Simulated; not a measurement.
# How long does PBE0 take for Ge2F3?

Ge2F3 has 5 atoms, and is taken here with a charge of +1 and with spin multiplicity 3, which need not be its ground state. A run at the PBE0-D4/def2-TZVP level (189 basis functions) needed 7.0 s, on 4 threads of an Arm Neoverse V1.

Neighbour distances: Ge–Ge 2.71 Å, Ge–F 1.76 to 1.99 Å. Single points, run with an electronic-structure code. Settings: def2-TZVP (189 functions); unrestricted; no search from other starts. Each one ran with 4 threads of an Arm Neoverse V1.

| Method | Energy (hartree) | Wall time | Notes |
| --- | --- | --- | --- |
| PBE-D4 | −4452.50093 | 3.4 s | started from an earlier run |
| r²SCAN-D4 | −4453.24825 | 9.0 s | started from an earlier run |
| PBE0-D4 | −4452.57374 | 7.0 s |  |

No ratio to PBE-D4 is drawn for r²SCAN-D4 or PBE0-D4, because of different settings or a start from an earlier run.

The PBE0-D4 run was launched with `dft run in.yaml --threads 4 --pin off --events-out ev --progress --plain --max-ram 4787MiB`.

Times are wall-clock times, each measured once on a shared host, where other jobs can slow it. The times of the program are those of a development build of December 2026. Results belong to these settings; their convergence is not shown here.
